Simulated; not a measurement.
# How long does CCSD(T) take for CH9BSi2?

CH9BSi2 (SMILES CB([SiH3])[SiH3]) has 13 atoms, and is taken here as neutral and with spin multiplicity 1. A run at the CCSD(T)/def2-QZVPP level (524 basis functions) took 40 s, on one NVIDIA H100 GPU and 2 threads of an AMD EPYC 7R13 (Zen 3). Every run below took under five minutes.

Neighbour distances: B–Si 2.02 Å, B–C 1.55 Å, Si–H 1.49 to 1.50 Å, C–H 1.09 to 1.11 Å. Single points, computed with an electronic-structure code.

| Method | Basis | Energy (hartree) | Correlation energy (hartree) | HOMO–LUMO gap (eV) | Dipole (D) | Wall time | Hardware | Notes |
| --- | --- | --- | --- | --- | --- | --- | --- | --- |
| LDA | def2-TZVPP (272 functions) | −644.29980 | – | 2.99 | – | 3.0 s | 1 × NVIDIA H100 + 2 threads, AMD EPYC 7R13 (Zen 3) |  |
| BLYP-D4 | def2-TZVPP (272 functions) | −647.31671 | – | 3.20 | – | 2.2 s | 1 × NVIDIA H100 + 2 threads, AMD EPYC 7R13 (Zen 3) |  |
| B97M-V | def2-TZVPP (272 functions) | −647.22522 | – | 3.61 | – | 3.2 s | 1 × NVIDIA H100 + 2 threads, AMD EPYC 7R13 (Zen 3) |  |
| r²SCAN-D4 | def2-TZVPP (272 functions) | −647.25676 | – | 3.58 | 1.35 | 2.6 s | 1 × NVIDIA H100 + 2 threads, AMD EPYC 7R13 (Zen 3) | also forces |
| HSE06-D4 | def2-TZVPP (272 functions) | −647.00720 | – | 4.39 | – | 3.8 s | 1 × NVIDIA H100 + 2 threads, AMD EPYC 7R13 (Zen 3) |  |
| PBE0-D4 | def2-TZVPP (272 functions) | −647.02650 | – | 5.17 | – | 1.9 s | 1 × NVIDIA H100 + 2 threads, AMD EPYC 7R13 (Zen 3) |  |
| r²SCANh-D4 | def2-TZVPP (272 functions) | −647.25269 | – | 4.33 | – | 3.0 s | 1 × NVIDIA H100 + 2 threads, AMD EPYC 7R13 (Zen 3) |  |
| B2PLYP | def2-TZVPP (272 functions) | −647.03722 | – | – | – | 3.2 s | 1 × NVIDIA H100 + 2 threads, AMD EPYC 7R13 (Zen 3) | 12 frozen orbitals |
| RPA@PBE | def2-TZVPP (272 functions) | −646.64407 | −1.03247 | – | – | 2.3 s | 1 × NVIDIA H100 + 2 threads, AMD EPYC 7R13 (Zen 3) | 12 frozen orbitals |
| CCSD(T) | cc-pV(D+d)Z (119 functions) | −646.16282 | −0.52759 | – | – | 7.0 s | 2 threads, AMD EPYC 7R13 (Zen 3) | 12 frozen orbitals |
| CCSD(T) | def2-TZVPP (272 functions) | −646.29533 | −0.62845 | – | – | 6.0 s | 1 × NVIDIA H100 + 2 threads, AMD EPYC 7R13 (Zen 3) | 12 frozen orbitals |
| CCSD(T) | def2-QZVPP (524 functions) | −646.34635 | −0.65852 | – | – | 40 s | 1 × NVIDIA H100 + 2 threads, AMD EPYC 7R13 (Zen 3) | 12 frozen orbitals |

No ratio to LDA/def2-TZVPP is drawn for the higher levels, because of different hardware or settings or a GPU on a shared host.

Another geometry was used too. Neighbour distances: B–Si 2.07 to 2.35 Å, B–C 1.22 Å, Si–H 1.03 to 1.77 Å, C–H 0.87 to 1.31 Å. No bond of normal length joins CH8BSi2 and H, which come within 1.43 Å. The geometry need not be a minimum. Single point, run with an electronic-structure code. Settings: 6-31G (62 functions); unrestricted. CCSDT (12 frozen orbitals) took 3.8 min on 2 threads of an AMD EPYC 7R13 (Zen 3). Result: energy −645.27075 hartree, correlation energy −0.34697 hartree.

The CCSD(T)/def2-QZVPP run was launched with `dft run in.yaml --threads 2 --pin off --events-out ev --progress --plain --max-ram 22528MiB --backend cuda --devices 0, --max-vram 18GiB`.

Times are wall-clock times, each measured once on a shared host, where other jobs can slow it. Other jobs may have used the GPU too. The program was a development build of December 2026, and later builds may differ in speed. Unless noted, its times include a search for a lower state from other starts. Results belong to these settings; their convergence is not shown here.
